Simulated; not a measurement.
# What PBE and PBE0 cost for In8P7F3

In8P7F3 has 18 atoms, and is taken here with a charge of −1 and with spin multiplicity 2. A run at the PBE0-D4/def2-TZVP level (752 basis functions) finished in 20 s, on one NVIDIA H100 GPU and 2 threads of an AMD EPYC 7R13 (Zen 3), building on an earlier run. Every run below took under a minute.

Neighbour distances: In–In 3.35 to 3.54 Å, In–P 2.48 to 3.04 Å, In–F 2.02 to 2.31 Å, P–P 2.20 Å. Single points, run with an electronic-structure code. Settings: def2-TZVP (752 functions); unrestricted; no search from other starts; density fitting; core potential; started from an earlier run. Hardware for each run: one NVIDIA H100 GPU and 2 threads of an AMD EPYC 7R13 (Zen 3).
- PBE-D4: 16 s; energy −4209.75198 hartree
- PBE0-D4: 20 s; energy −4209.87770 hartree

No ratio is drawn from the two times, because of a start from an earlier run.

The PBE0-D4 run was launched with `dft run in.yaml --threads 2 --pin off --events-out ev --progress --plain --max-ram 32768MiB --backend cuda --devices 0, --max-vram 18GiB`.

Each time is the wall time of a single run on a host shared with other jobs, which makes it rough. Other jobs may have used the GPU too. The program was a development build of December 2026, and later builds may differ in speed. Results belong to these settings; their convergence is not shown here.
